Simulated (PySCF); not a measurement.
# The cost of calculations on C5H9N2

C5H9N2 (SMILES CC1C=N[N+](C)=C1) has 16 atoms, and is taken here with a charge of +1 and with spin multiplicity 1. An NMR calculation at the PBE0/pcSseg-1 level (164 basis functions) took 15 s in PySCF, on 1 thread of an Arm Neoverse V1. Every run below took under a minute.

Neighbour distances: N–N 1.40 Å, C–N 1.28 to 1.45 Å, C–C 1.48 to 1.54 Å, C–H 1.09 to 1.11 Å. NMR calculation, run with PySCF 2.14.0 (with in-house routines). Settings: pcSseg-1 (164 functions); density fitting. PBE0 took 15 s on 1 thread of an Arm Neoverse V1. Result: mean C shielding 87.7 ppm, mean H shielding 26.71 ppm, HOMO–LUMO gap 6.54 eV.

The geometry is the same as above. Single point, run with PySCF 2.14.0 (with in-house routines). Settings: def2-TZVP (271 functions); density fitting; continuum solvent, tetrahydrofuran. ωB97X-D3(BJ) took 18 s on 1 thread of an Arm Neoverse V1. Result: energy −305.49047 hartree, HOMO–LUMO gap 11.31 eV.

Each time is the wall time of a single run on a shared host, where other jobs can slow it. The results hold for the settings shown, and need not be converged.
